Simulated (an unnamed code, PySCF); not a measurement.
# VH2O4: results and run times by method

VH2O4 has 7 atoms, and is taken here with a charge of −2 and with spin multiplicity 2. A run at the B97/aug-cc-pVDZ level (169 basis functions) finished in 43 s in the unnamed code, on 4 threads of an Arm Neoverse V1.

Neighbour distances: V–O 1.63 to 1.87 Å, O–H 0.97 Å. Single point, run with the unnamed code. Settings: aug-cc-pVDZ (169 functions); unrestricted; no search from other starts. B97 took 43 s on 4 threads of an Arm Neoverse V1. Result: energy −1246.12059 hartree.

Neighbour distances: V–O 1.63 to 1.87 Å, O–H 0.97 Å. Single point, run with PySCF 2.14.0 (with in-house routines). Settings: ma-def2-SVP (117 functions); unrestricted; density fitting; continuum solvent, dimethylsulfoxide; r²SCAN-D3(BJ). Result: energy −1246.02659 hartree.

The B97/aug-cc-pVDZ run was launched with `dft run in.yaml --threads 4 --pin off --events-out ev --progress --plain --max-ram 3916MiB`.

Times are wall-clock times, each measured once on a shared host, where other jobs can slow it. The unnamed code was a development build of December 2026, and later builds may differ in speed. The results hold for the settings shown, and need not be converged.
